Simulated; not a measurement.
How long does CCSD(T) take for CH6BrClOSi2?

CH6BrClOSi2 has 12 atoms, and is taken here as neutral and with spin multiplicity 1. A run at the CCSD(T)/def2-TZVPP level (320 basis functions) needed 10 s, on one NVIDIA H100 GPU and 1 thread of an AMD EPYC 7R13 (Zen 3). Every run below took under a minute.

Neighbour distances include: Si–Br 2.23 Å, Si–Cl 2.07 Å, Si–Si 2.33 Å, Si–O 1.64 Å. Single points, computed with an electronic-structure code. Hardware for each run: one NVIDIA H100 GPU and 1 thread of an AMD EPYC 7R13 (Zen 3).

Method   Basis                       Energy (hartree)  Correlation energy (hartree)  Wall time  Notes
PBE      def2-TZVP (257 functions)   −3729.48514       –                             5.5 s      unrestricted
r²SCAN   def2-TZVP (257 functions)   −3730.34308       –                             5.5 s      unrestricted
HF       def2-SVP (144 functions)    −3725.41090       –                             3.5 s      unrestricted
B3LYP    def2-TZVP (257 functions)   −3730.58640       –                             5.5 s      unrestricted
PBE0     def2-TZVP (257 functions)   −3729.67789       –                             7.0 s      unrestricted
ωB97M-V  def2-TZVP (257 functions)   −3730.24474       –                             19 s       unrestricted
B2PLYP   def2-TZVP (257 functions)   −3729.61719       –                             10 s       31 frozen orbitals; unrestricted
MP2      def2-QZVPP (593 functions)  −3727.40814       −1.08739                      12 s       31 frozen orbitals
CCSD(T)  def2-TZVPP (320 functions)  −3727.34776       −1.11253                      10 s       31 frozen orbitals

No ratio to PBE/def2-TZVP is drawn for the higher levels, because of different settings or searches for a lower state.

The CCSD(T)/def2-TZVPP run was launched with:
    dft run in.yaml --threads 1 --pin off --events-out ev --progress --plain --max-ram 16896MiB --backend cuda --devices 0, --max-vram 18GiB

Each time is the wall time of a single run on a host shared with other jobs, which makes it rough. Other jobs may have used the GPU too. The program was a development build of December 2026, and later builds may differ in speed. Unless noted, its times include a search for a lower state from other starts. The results hold for the settings shown, and need not be converged.
